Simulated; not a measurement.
# How long does r²SCAN take for Co3P2Te2O14?

The system is a periodic cell of composition Co3P2Te2O14. A run at the r²SCAN level (21 atoms, 4×4×5 k mesh) took 49 s, on 6 threads of an Intel Xeon Platinum 8375C (Ice Lake). Every run below took under a minute.

Cell: 21 atoms, space group C2/m, edges of 10.172, 10.172 and 4.779 Å, angles of 102.5°, 102.5° and 34.5°, 12.97 Å³ per atom. Single points with forces and stress, run with an electronic-structure code. Settings: a 4×4×5 k mesh; no spin polarisation. Each one ran with 6 threads of an Intel Xeon Platinum 8375C (Ice Lake).

| Method | Basis | Gap (eV) | Pressure (GPa) | Largest force (eV/Å) | Wall time | Notes |
| --- | --- | --- | --- | --- | --- | --- |
| PBE | PAW (an earlier set), 420 eV | none | −6.6 | 4.784 | 24 s |  |
| r²SCAN | PAW (an earlier set), 500 eV | none | −13.0 | 5.311 | 49 s | also fields on a grid |

No ratio is drawn from the two times, since the runs differ in settings. The forces show that the atoms are well away from equilibrium.

The r²SCAN run was launched with `dft run input.yaml --threads 6 --pin off --max-ram 14336MiB --backend cpu --events-out ev --progress --plain --runs-dir out`.

Each time is the wall time of a single run on a shared host, where other jobs can slow it. The times of the program are those of a development build of December 2026. The results hold for the settings shown, and need not be converged.
